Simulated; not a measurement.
# Timings for Li3Hf3Pb: PBE and r²SCAN

The system is a periodic cell of composition Li3Hf3Pb. A run at the r²SCAN level (7 atoms, 6×6×6 k mesh) finished in 99 s, on 1 thread of an Intel Xeon 6975P-C (Granite Rapids).

Starting cell: 7 atoms, space group P1, edges of 5.575, 5.589 and 5.785 Å, angles of 62.6°, 62.6° and 67.6°, 19.82 Å³ per atom. Relaxation of cell and atoms, computed with an electronic-structure code. Settings: plane waves to 420 eV with PAW; a 6×6×6 k mesh; no spin polarisation. PBE took 5.9 min on 1 thread of an Intel Xeon 6975P-C (Granite Rapids). Result: relaxed volume 19.77 Å³/atom, no gap.

Another cell: 7 atoms, space group P1, edges of 5.524, 5.590 and 5.807 Å, angles of 62.3°, 62.7° and 68.6°, 19.77 Å³ per atom. Single point with forces and stress, computed with an electronic-structure code. Settings: plane waves to 500 eV with PAW; a 6×6×6 k mesh; no spin polarisation. r²SCAN took 99 s on 1 thread of an Intel Xeon 6975P-C (Granite Rapids). Result: no gap, pressure −0.9 GPa, largest force 0.076 eV/Å.

The r²SCAN run was launched with `dft run input.yaml --threads 1 --pin off --max-ram 2560MiB --backend cpu --events-out ev --progress --plain --runs-dir out`.

Each time is the wall time of a single run on a host shared with other jobs, which makes it rough. The program was a development build of December 2026, and later builds may differ in speed. The results hold for the settings shown, and need not be converged.
